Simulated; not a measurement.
# Timings for AlNH3BrF2: PBE and B3LYP

AlNH3BrF2 has 8 atoms, and is taken here as neutral and with spin multiplicity 1. A geometry optimisation at the B3LYP-D4/def2-SVP level (107 basis functions) finished in 42 s, on 2 threads of an Arm Neoverse V2. Every run below took under a minute.

Neighbour distances at the start: Al–F 1.65 Å, Al–N 1.86 Å, Br–H 1.51 Å, N–H 1.01 to 1.02 Å. No bond of normal length joins AlNH2F2 and HBr, which come within 2.25 Å. Geometry optimisation, computed with an electronic-structure code. Settings: def2-SVP (107 functions). B3LYP-D4 took 42 s on 2 threads of an Arm Neoverse V2. Result: energy −3072.57219 hartree, dipole 6.42 D.

Neighbour distances at the start: Al–F 1.67 Å, Al–N 1.87 Å, Br–H 1.49 Å, N–H 1.02 Å. No bond of normal length joins AlNH2F2 and HBr, which come within 2.31 Å. Geometry optimisation, computed with an electronic-structure code. Settings: def2-SVP (107 functions). PBE-D4 took 28 s on 2 threads of an Arm Neoverse V2. Result: energy −3071.73272 hartree, dipole 6.28 D.

The B3LYP-D4 run was launched with `dft run input.yaml --threads 2 --pin off --max-ram 3072MiB --backend cpu --events-out ev --progress --plain --runs-dir out`.

Each time is the wall time of a single run on a shared host, where other jobs can slow it. The times of the program are those of a development build of December 2026. Unless noted, its times include a search for a lower state from other starts. The results hold for the settings shown, and need not be converged.
